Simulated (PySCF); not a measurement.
# What KT2 and B3LYP cost for C6H24GeO6Si4

C6H24GeO6Si4 (SMILES CO[SiH](C)O[SiH](OC)O[SiH](C)[O][GeH2][O][SiH](C)C) has 41 atoms, and is taken here as neutral and with spin multiplicity 1. A run at the B3LYP/6-31G* level (320 basis functions) needed 85 s in PySCF, on 1 thread of an Arm Neoverse V2. Every run below took under five minutes.

Neighbour distances include: Ge–O 1.74 Å, Si–O 1.60 to 1.64 Å, Si–C 1.89 to 1.90 Å, C–O 1.39 to 1.41 Å. Single point, run with PySCF 2.14.0 (with in-house routines). Settings: 6-31G* (320 functions); density fitting. B3LYP took 85 s on 1 thread of an Arm Neoverse V2. Result: energy −3929.56706 hartree, HOMO–LUMO gap 8.20 eV, dipole 3.29 D.

The geometry is the same as above. NMR calculation, computed with PySCF 2.14.0 (with in-house routines). Settings: 6-31G* (320 functions); density fitting. KT2 took 3.5 min on 1 thread of an Arm Neoverse V2. Result: mean C shielding 176.6 ppm, mean H shielding 29.87 ppm, HOMO–LUMO gap 6.19 eV.

Times are wall-clock times, each measured once on a host shared with other jobs, which makes it rough. Results belong to these settings; their convergence is not shown here.
